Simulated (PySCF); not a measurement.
# C3H5F3OSi: results and run times by method

C3H5F3OSi (SMILES FC(F)(F)C=CO[SiH3]) has 13 atoms, and is taken here as neutral and with spin multiplicity 1. An NMR calculation at the PBE0/pcSseg-1 level (168 basis functions) took 17 s in PySCF, on 1 thread of an Intel Xeon 6975P-C (Granite Rapids).

Neighbour distances include: Si–O 1.73 Å, C–F 1.30 to 1.47 Å, C–O 1.32 Å, C–C 1.37 to 1.49 Å. TDDFT calculation with polarisability, computed with PySCF 2.14.0 (with in-house routines). Settings: def2-SVPD (216 functions); density fitting. CAM-B3LYP (5 singlets and 2 triplets) took 30 s on 1 thread of an Intel Xeon 6975P-C (Granite Rapids). Result: lowest singlet excitation 6.24 eV, HOMO–LUMO gap 9.12 eV.

The geometry is the same as above. NMR calculation with field gradients, run with PySCF 2.14.0 (with in-house routines). Settings: pcSseg-1 (168 functions); density fitting. PBE0 took 17 s on 1 thread of an Intel Xeon 6975P-C (Granite Rapids). Result: mean C shielding 43.7 ppm, mean H shielding 24.89 ppm, HOMO–LUMO gap 6.74 eV.

Times are wall-clock times, each measured once on a shared host, where other jobs can slow it. Results belong to these settings; their convergence is not shown here.
